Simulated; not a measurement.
# C5H6O2 at 3 levels of theory: results, times and hardware

C5H6O2 (SMILES O=CC=CC=CO) has 13 atoms, and is taken here as neutral and with spin multiplicity 1. A run at the CCSD(T)/def2-SVP level (128 basis functions) finished in 57 s, on 2 threads of an Intel Xeon at 2.5 GHz (Skylake/Cascade Lake). Every run below took under a minute.

Neighbour distances: C–O 1.21 to 1.33 Å, C–C 1.35 to 1.46 Å, O–H 0.97 Å, C–H 1.09 to 1.12 Å. Single points, computed with an electronic-structure code. Each run used 2 threads of an Intel Xeon at 2.5 GHz (Skylake/Cascade Lake).
- MP2 (def2-TZVPP, 301 functions; 7 frozen orbitals): 31 s; energy −343.90782 hartree, correlation energy −1.25501 hartree
- CCSD(T) (def2-SVP, 128 functions; 7 frozen orbitals): 57 s; energy −343.35315 hartree, correlation energy −1.10015 hartree

No ratio is drawn from the two times, since the runs differ in settings.

Another geometry was used too. Neighbour distances: C–O 1.21 to 1.34 Å, C–C 1.34 to 1.45 Å, O–H 0.97 Å, C–H 1.08 to 1.11 Å. Single point, run with an electronic-structure code. Settings: def2-SVP (128 functions); no search from other starts. r²SCAN-D4 took 3.6 s on 2 threads of an Intel Xeon at 2.5 GHz (Skylake/Cascade Lake). Result: energy −344.09882 hartree, HOMO–LUMO gap 3.07 eV.

The CCSD(T)/def2-SVP run was launched with `dft run input.yaml --threads 2 --pin off --max-ram 5220MiB --events-out events.jsonl --progress --plain --runs-dir runs`.

Each time is the wall time of a single run on a shared host, where other jobs can slow it. The times of the program are those of a development build of December 2026. Unless noted, its times include a search for a lower state from other starts. The results hold for the settings shown, and need not be converged.
